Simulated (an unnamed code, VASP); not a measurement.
How long does r²SCAN take for InAsN2?

The system is a crystal of composition InAsN2. A relaxation of cell and atoms at the r²SCAN+rVV10 level (4 atoms, 8×8×8 k mesh) needed 54 min in VASP, with 1 MPI rank on an Intel Xeon.

Starting cell: 4 atoms, space group R-3m, edges of 5.605 Å, angles of 34°, 12.28 Å³ per atom. Relaxation of cell and atoms, computed with VASP 6.6.1. Settings: plane waves to 660 eV with PAW (As, In_d, N); an 8×8×8 k mesh; no spin polarisation. r²SCAN+rVV10 took 54 min with 1 MPI rank on an Intel Xeon. Result: relaxed volume 12.38 Å³/atom, gap 0.07 eV.

The time of r²SCAN+rVV10 includes a first relaxation with PBE, which took 9.4 min.

Starting cell: 4 atoms, space group R-3m, edges of 7.036 Å, angles of 28°, 16.91 Å³ per atom. Relaxation of cell and atoms, computed with the unnamed code. Settings: plane waves to 420 eV with PAW; an 8×8×8 k mesh; no spin polarisation; PBEsol. Result: relaxed volume 14.32 Å³/atom, no gap.

Each step of the r²SCAN+rVV10 run was launched with:
    mpirun -np 1 vasp_std > vasp.out

Times are wall-clock times, each measured once on a host shared with other jobs, which makes it rough. The unnamed code was a development build of December 2026. Gaps are read on the k mesh, which can miss the band edges. Results belong to these settings; their convergence is not shown here.
